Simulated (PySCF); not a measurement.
# The cost of calculations on C7H10O

C7H10O (SMILES CCCc1ccco1) has 18 atoms, and is taken here as neutral and with spin multiplicity 1. An NMR calculation at the PBE0/pcSseg-1 level (186 basis functions) needed 45 s in PySCF, on 1 thread of an Arm Neoverse N1.

Neighbour distances: C–O 1.34 to 1.35 Å, C–C 1.36 to 1.53 Å, C–H 1.07 to 1.09 Å. NMR calculations, run with PySCF 2.14.0 (with in-house routines). Settings: density fitting. Each one ran with 1 thread of an Arm Neoverse N1.

| Method | Basis | Mean C shielding (ppm) | Mean H shielding (ppm) | HOMO–LUMO gap (eV) | Wall time | Notes |
| --- | --- | --- | --- | --- | --- | --- |
| KT3 | 6-31G* (132 functions) | 117.8 | 29.49 | 4.85 | 39 s |  |
| PBE0 | pcSseg-1 (186 functions) | 98.6 | 28.56 | 6.76 | 45 s | also field gradients |

No cost ratio is given, since the runs differ in settings.

Each time is the wall time of a single run on a host shared with other jobs, which makes it rough. The results hold for the settings shown, and need not be converged.
